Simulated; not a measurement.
# Timings for CH8GeOSi: PBE, CCSD(T) and more

CH8GeOSi (SMILES O[CH2][GeH2][SiH3]) has 12 atoms, and is taken here as neutral and with spin multiplicity 1. A run at the CCSD(T)/def2-TZVPP level (264 basis functions) took 4.4 min, on 4 threads of an Arm Neoverse V2. Every run below took under five minutes.

Neighbour distances include: Ge–Si 2.38 Å, Ge–C 1.97 Å, C–O 1.41 Å, Ge–H 1.54 Å. Single points, run with an electronic-structure code. Each one ran with 4 threads of an Arm Neoverse V2.

| Method | Basis | Energy (hartree) | Correlation energy (hartree) | HOMO–LUMO gap (eV) | Dipole (D) | Wall time | Notes |
| --- | --- | --- | --- | --- | --- | --- | --- |
| PBE-D4 | def2-TZVPP (264 functions) | −2484.06977 | – | 5.94 | 1.77 | 2.9 s | also forces |
| r²SCAN-D4 | def2-TZVPP (264 functions) | −2484.57513 | – | 6.58 | 1.80 | 6.0 s | also forces |
| B3LYP-D4 | def2-TZVPP (264 functions) | −2484.76478 | – | 7.84 | 1.80 | 6.0 s | also forces |
| PBE0-D4 | def2-TZVPP (264 functions) | −2484.16394 | – | 8.27 | – | 3.9 s |  |
| ωB97X-V | def2-TZVPP (264 functions) | −2484.40284 | – | 12.48 | – | 10 s |  |
| B2PLYP | def2-TZVPP (264 functions) | −2484.09023 | – | – | – | 7.0 s | 16 frozen orbitals |
| MP2 | def2-QZVPP (513 functions) | −2482.89566 | −1.11397 | – | – | 32 s | 16 frozen orbitals |
| CCSD(T) | def2-TZVPP (264 functions) | −2482.61197 | −0.88679 | – | – | 4.4 min | 16 frozen orbitals |

On like hardware and at like settings, r²SCAN-D4/def2-TZVPP took about 2.1 times as long as PBE-D4/def2-TZVPP, and B3LYP-D4/def2-TZVPP about 2.1 times. No ratio to PBE-D4/def2-TZVPP is drawn for the other higher levels, since the runs differ in settings.

The CCSD(T)/def2-TZVPP run was launched with `dft run in.yaml --threads 4 --pin off --events-out ev --progress --plain --max-ram 10444MiB`.

Each time is the wall time of a single run on a host shared with other jobs, which makes it rough. The program was a development build of December 2026, and later builds may differ in speed. Unless noted, its times include a search for a lower state from other starts. Results belong to these settings; their convergence is not shown here.
